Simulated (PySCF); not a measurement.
# The cost of calculations on C4H6N2S

C4H6N2S (SMILES NCc1cnsc1) has 13 atoms, and is taken here as neutral and with spin multiplicity 1. An NMR calculation at the PBE0/pcSseg-1 level (156 basis functions) took 21 s in PySCF, on 1 thread of an Intel Xeon Platinum 8488C (Sapphire Rapids). Every run below took under a minute.

Neighbour distances include: N–S 1.66 Å, C–S 1.71 Å, C–N 1.31 to 1.45 Å, C–C 1.37 to 1.50 Å. TDDFT calculation with polarisability, run with PySCF 2.14.0 (with in-house routines). Settings: def2-SVPD (195 functions); density fitting; continuum solvent, tetrahydrofuran. CAM-B3LYP (6 singlets) took 34 s on 1 thread of an Intel Xeon Platinum 8488C (Sapphire Rapids). Result: lowest singlet excitation 5.40 eV, HOMO–LUMO gap 8.45 eV.

The geometry is the same as above. NMR calculation, computed with PySCF 2.14.0 (with in-house routines). Settings: pcSseg-1 (156 functions); density fitting; continuum solvent, tetrahydrofuran. PBE0 took 21 s on 1 thread of an Intel Xeon Platinum 8488C (Sapphire Rapids). Result: mean C shielding 57.5 ppm, mean H shielding 26.64 ppm, HOMO–LUMO gap 6.02 eV.

Each time is the wall time of a single run on a host shared with other jobs, which makes it rough. Results belong to these settings; their convergence is not shown here.
